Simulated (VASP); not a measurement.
# What PBE and r²SCAN cost for VIr2B2F

The system is a crystal of composition VIr2B2F. A run at the r²SCAN+U level (6 atoms, 6×6×6 k mesh) took 15 min in VASP, with 4 MPI ranks on an Intel Xeon Platinum 8375C (Ice Lake).

Cell: 6 atoms, space group I4/mmm, edges of 3.645, 3.645 and 5.540 Å, angles of 70.8°, 70.8° and 90°, 10.86 Å³ per atom. Single point with forces, stress and populations, run with VASP 6.6.1. Settings: plane waves to 660 eV with PAW (B, F, Ir, V_sv); a 6×6×6 k mesh; spin-polarised; symmetry off. r²SCAN+U (U = 1.35 eV on Ir, 6.83 eV on V) took 15 min with 4 MPI ranks on an Intel Xeon Platinum 8375C (Ice Lake). Result: no gap, pressure 35.8 GPa, largest force 3.713 eV/Å, net moment 3.75 μB.

The forces show that the atoms are well away from equilibrium. The time of r²SCAN+U includes a first step with PBE, which took 6.5 min.

Another cell: 6 atoms, space group I4/mmm, edges of 3.576, 3.576 and 5.434 Å, angles of 70.8°, 70.8° and 90°, 10.25 Å³ per atom. Single point with forces, stress and fields on a grid, computed with VASP 6.6.1. Settings: plane waves to 520 eV with PAW (B, F, Ir, V_sv); a 6×6×6 k mesh; no spin polarisation. PBE+U (U = 3.8 eV on Ir, 5.9 eV on V) took 42 s with 1 MPI rank on an Intel Xeon 6975P-C (Granite Rapids). Result: no gap, pressure 46.7 GPa, largest force 3.532 eV/Å.

The forces show that the atoms are well away from equilibrium.

Each step of the r²SCAN+U run was launched with `mpirun -np 4 vasp_std > vasp.out`.

Each time is the wall time of a single run on a shared host, where other jobs can slow it. The results hold for the settings shown, and need not be converged.
